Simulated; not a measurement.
# What HF and r²SCAN cost for C2H5AlFLi

C2H5AlFLi has 10 atoms, and is taken here as neutral and with spin multiplicity 1. A run at the r²SCAN-D4/def2-SVP level (94 basis functions) needed 1.7 s, on 2 threads of an Arm Neoverse V2. Every run below took under ten seconds.

Neighbour distances include: Al–F 1.66 Å, Li–Al 2.60 Å, C–C 1.20 Å, Li–C 2.37 Å. Single points, computed with an electronic-structure code. Hardware for each run: 2 threads of an Arm Neoverse V2.
- r²SCAN-D4 (def2-SVP, 94 functions; no search from other starts): 1.7 s; energy −428.66034 hartree
- HF (STO-3G, 34 functions): 0.12 s; energy −422.02711 hartree

No ratio is drawn from the two times, since the runs differ in settings.

The r²SCAN-D4/def2-SVP run was launched with `dft run input.yaml --threads 2 --pin off --max-ram 4350MiB --events-out events.jsonl --progress --plain --runs-dir runs`.

Each time is the wall time of a single run on a host shared with other jobs, which makes it rough. The times of the program are those of a development build of December 2026. Unless noted, its times include a search for a lower state from other starts. Results belong to these settings; their convergence is not shown here.
